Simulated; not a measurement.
# How long does CCSD(T) take for SiNH2OF?

SiNH2OF (SMILES F[SiH]1NO1) has 6 atoms, and is taken here as neutral and with spin multiplicity 1. A run at the CCSD(T)/def2-TZVPP level (163 basis functions) needed 66 s, on 1 thread of an Arm Neoverse V1. Every run below took under five minutes.

Neighbour distances include: Si–F 1.60 Å, Si–O 1.62 Å, Si–N 1.71 Å, N–O 1.51 Å. Single points, computed with an electronic-structure code. Hardware for each run: 1 thread of an Arm Neoverse V1.

| Method | Basis | Energy (hartree) | Wall time | Notes |
| --- | --- | --- | --- | --- |
| r²SCAN-D4 | def2-SVP (70 functions) | −520.09775 | 1.8 s | no search from other starts |
| HF | STO-3G (26 functions) | −512.32781 | 0.14 s |  |

No ratio is drawn from the two times, since the runs differ in settings.

Another geometry was used too. Neighbour distances include: Si–F 1.60 Å, Si–O 1.64 Å, Si–N 1.73 Å, N–O 1.63 Å. Single point, computed with an electronic-structure code. Settings: def2-TZVPP (163 functions). CCSD(T) (8 frozen orbitals) took 66 s on 1 thread of an Arm Neoverse V1. Result: energy −519.82091 hartree, correlation energy −0.85482 hartree.

The CCSD(T)/def2-TZVPP run was launched with `dft run input.yaml --threads 1 --pin off --max-ram 2610MiB --events-out events.jsonl --progress --plain --runs-dir runs`.

Times are wall-clock times, each measured once on a host shared with other jobs, which makes it rough. The program was a development build of December 2026, and later builds may differ in speed. Unless noted, its times include a search for a lower state from other starts. The results hold for the settings shown, and need not be converged.
